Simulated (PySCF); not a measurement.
How long does mPW1PW91 take for C6H8S2?

C6H8S2 (SMILES C#CC1SCCCS1) has 16 atoms, and is taken here as neutral and with spin multiplicity 1. An NMR calculation at the mPW1PW91/pcSseg-1 level (190 basis functions) finished in 2.3 min in PySCF, on 1 thread of an Intel Xeon at 2.5 GHz. Every run below took under five minutes.

Neighbour distances: C–S 1.82 to 1.84 Å, C–C 1.20 to 1.52 Å, C–H 1.05 to 1.09 Å. NMR calculations, run with PySCF 2.14.0 (with in-house routines). Settings: pcSseg-1 (190 functions); density fitting. Each one ran with 1 thread of an Intel Xeon at 2.5 GHz.

Method    Mean C shielding (ppm)  Mean H shielding (ppm)  HOMO–LUMO gap (eV)  Wall time  Notes
OPBE      137.1                   28.53                   4.24                77 s       continuum solvent, dichloromethane
mPW1PW91  134.5                   28.82                   6.29                2.3 min    continuum solvent, cyclohexane; also field gradients and fields on a grid

No cost ratio is given, since the runs differ in settings.

Times are wall-clock times, each measured once on a host shared with other jobs, which makes it rough. Results belong to these settings; their convergence is not shown here.
